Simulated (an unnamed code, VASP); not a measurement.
# Hg4Cd5Te9: results and run times by method

The system is an interface cell of composition Hg4Cd5Te9. A run at the HSE06 level (18 atoms, 4×4×1 k mesh) finished in 28 s in the unnamed code, on one NVIDIA GB300 GPU and 8 threads of an Arm Neoverse V2.

Cell: 18 atoms, edges of 4.589, 4.589 and 33.811 Å, angles of 90°, 90° and 120°. Single point with forces, populations and analysis of states, computed with the unnamed code. Settings: plane waves to 420 eV with PAW; a 4×4×1 k mesh; no spin polarisation. HSE06 took 28 s on one NVIDIA GB300 GPU and 8 threads of an Arm Neoverse V2. Result: gap 0.52 eV, largest force 0.048 eV/Å.

The cell is the same as above. Single point with forces, stress and fields on a grid, computed with VASP 6.6.1. Settings: plane waves to 400 eV with PAW (Cd, Hg, Te); a 6×6×1 k mesh; no spin polarisation; PBEsol. Result: no gap, largest force 0.006 eV/Å.

The HSE06 run was launched with `dft run in.yaml --threads 8 --pin off --max-ram 118750MiB --runs-dir r --events-out ev --progress --plain --backend cuda --devices 0,`.

Each time is the wall time of a single run on a host shared with other jobs, which makes it rough. Other jobs may have used the GPU too. The times of the unnamed code are those of a development build of December 2026. Gaps lie between the cell's highest filled and lowest empty level on the k mesh. Results belong to these settings; their convergence is not shown here.
